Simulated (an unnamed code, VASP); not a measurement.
# Timings for Al31GeO48: PBE, HSE06 and more

The system is a supercell of composition Al31GeO48. A run at the HSE06 level (80 atoms, 1×1×1 k mesh) finished in 2.5 min in the unnamed code, on 8 threads of an Arm Neoverse V1, building on an earlier run.

Cell: 80 atoms, edges of 10.361 Å, angles of 55.3°, 8.76 Å³ per atom. Single points with forces, computed with the unnamed code. Settings: spin-polarised; total moment held. Each one ran with 8 threads of an Arm Neoverse V1.

| Method | Basis | k mesh | Gap (eV) | Largest force (eV/Å) | Net moment (μB) | Wall time | Notes |
| --- | --- | --- | --- | --- | --- | --- | --- |
| PBE | PAW (an earlier set), 420 eV | 2×2×2 shifted | 0.38 | 0.161 | 1.00 | 1.7 min | started from an earlier run; also populations, field gradients and analysis of states |
| r²SCAN | PAW (an earlier set), 500 eV | 1×1×1 | 0.87 | 0.071 | 1.00 | 23 s |  |
| HSE06 | PAW (an earlier set), 420 eV | 1×1×1 | 1.67 | 0.093 | 1.00 | 2.5 min | started from an earlier run; also populations, field gradients and analysis of states |

No ratio to PBE is drawn for r²SCAN or HSE06, since the runs differ in settings.

The cell is the same as above. Single points with forces, stress and populations, computed with VASP 6.6.1. Settings: a 1×1×1 k mesh; spin-polarised; total moment held.

| Method | Basis | Pressure (GPa) | Largest force (eV/Å) | Net moment (μB) | Hardware | Notes |
| --- | --- | --- | --- | --- | --- | --- |
| PBE | PAW (Al, Ge_d, O), 520 eV | 2.3 | 0.019 | 1.00 | 1 MPI rank, AMD EPYC (Zen 4) | also fields on a grid |
| r²SCAN | PAW (Al, Ge_d, O), 580 eV | −5.7 | 0.076 | 1.00 | 1 × NVIDIA H100 + 1 MPI rank, AMD EPYC 7R13 (Zen 3) |  |

The HSE06 run was launched with `dft run input.yaml --threads 8 --pin off --max-ram 19783MiB --backend cpu --events-out ev --progress --plain --runs-dir out`.

Each time is the wall time of a single run on a host shared with other jobs, which makes it rough. The times of the unnamed code are those of a development build of December 2026. With spin, its times can include a search for a lower state. Gaps lie between the cell's highest filled and lowest empty level on the k mesh. The 1×1×1 mesh is coarse, and a denser one would cost more. Results belong to these settings; their convergence is not shown here.
